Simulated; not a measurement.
# The cost of calculations on Si2NH2Cl2

Si2NH2Cl2 (SMILES N=[SiH][Si](Cl)Cl) has 7 atoms, and is taken here as neutral and with spin multiplicity 2. A run at the r²SCAN-D4/def2-SVP level (96 basis functions) took 4.8 s, on 2 threads of an Arm Neoverse V2. Every run below took under ten seconds.

Neighbour distances include: Si–Cl 2.07 Å, Si–Si 2.30 Å, Si–N 1.62 Å, Si–H 1.46 Å. Single points, computed with an electronic-structure code. Settings: unrestricted. Each one ran with 2 threads of an Arm Neoverse V2.

| Method | Basis | Energy (hartree) | Wall time | Notes |
| --- | --- | --- | --- | --- |
| r²SCAN-D4 | def2-SVP (96 functions) | −1554.71109 | 4.8 s | no search from other starts |
| HF | STO-3G (43 functions) | −1535.28482 | 1.2 s |  |

No ratio is drawn from the two times, since the runs differ in settings. ⟨S²⟩ of the unrestricted determinant reaches 1.35, against 0.75 for a pure spin state.

The r²SCAN-D4/def2-SVP run was launched with `dft run input.yaml --threads 2 --pin off --max-ram 4350MiB --events-out events.jsonl --progress --plain --runs-dir runs`.

Each time is the wall time of a single run on a host shared with other jobs, which makes it rough. The times of the program are those of a development build of December 2026. Unless noted, its times include a search for a lower state from other starts. The results hold for the settings shown, and need not be converged.
